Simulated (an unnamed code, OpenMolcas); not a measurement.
# The cost of calculations on BSiH3OF2

BSiH3OF2 has 8 atoms, and is taken here with a charge of +1 and with spin multiplicity 2. A run at the CCSD(T)/cc-pVDZ level (89 basis functions) finished in 4.1 min in the unnamed code, on 1 thread of an Arm Neoverse V2.

Neighbour distances: Si–O 1.66 Å, B–F 1.32 to 1.33 Å, B–O 1.34 Å, Si–H 1.48 Å. Single points, computed with the unnamed code. Settings: cc-pVDZ (89 functions); unrestricted. Each run used 1 thread of an Arm Neoverse V2.

| Method | Energy (hartree) | Correlation energy (hartree) | Wall time | Notes |
| --- | --- | --- | --- | --- |
| PBE | −590.37530 | – | 39 s |  |
| revPBE | −590.67334 | – | 29 s |  |
| r²SCAN | −590.67301 | – | 2.1 min |  |
| HF | −588.89241 | – | 30 s |  |
| B3LYP | −590.85147 | – | 69 s |  |
| HSE06 | −590.37841 | – | 76 s |  |
| PBE0 | −590.39698 | – | 64 s |  |
| B2PLYP | −590.46392 | – | 62 s | 9 frozen orbitals |
| MP2 | −589.59000 | −0.69759 | 27 s | 9 frozen orbitals |
| RPA@PBE0 | −589.89037 | −1.03512 | 89 s | 9 frozen orbitals |
| CCSD(T) | −589.65927 | −0.76686 | 4.1 min | 9 frozen orbitals |

No ratio to PBE is drawn for the higher levels, because of different settings or searches for a lower state. MP2 gives 91 % of the correlation energy of CCSD(T). The T1 diagnostic reaches 0.069, so coupled cluster is less dependable here than usual.

The geometry is the same as above. Single points, run with OpenMolcas 26.06. Settings: cc-pVDZ (89 functions); unrestricted. Each one ran with 1 thread of an AMD EPYC 7R43 (Zen 3).

| Method | Energy (hartree) |
| --- | --- |
| PBE | −590.37530 |
| r²SCAN | −590.67302 |
| HF | −588.88373 |
| PBE0 | −590.39699 |

The CCSD(T) run was launched with `dft run in.yaml --threads 1 --pin off --max-ram 3480MiB --events-out events.jsonl --progress --plain --runs-dir runs`.

Times are wall-clock times, each measured once on a host shared with other jobs, which makes it rough. The unnamed code was a development build of December 2026, and later builds may differ in speed. Unless noted, its times include a search for a lower state from other starts. Results belong to these settings; their convergence is not shown here.
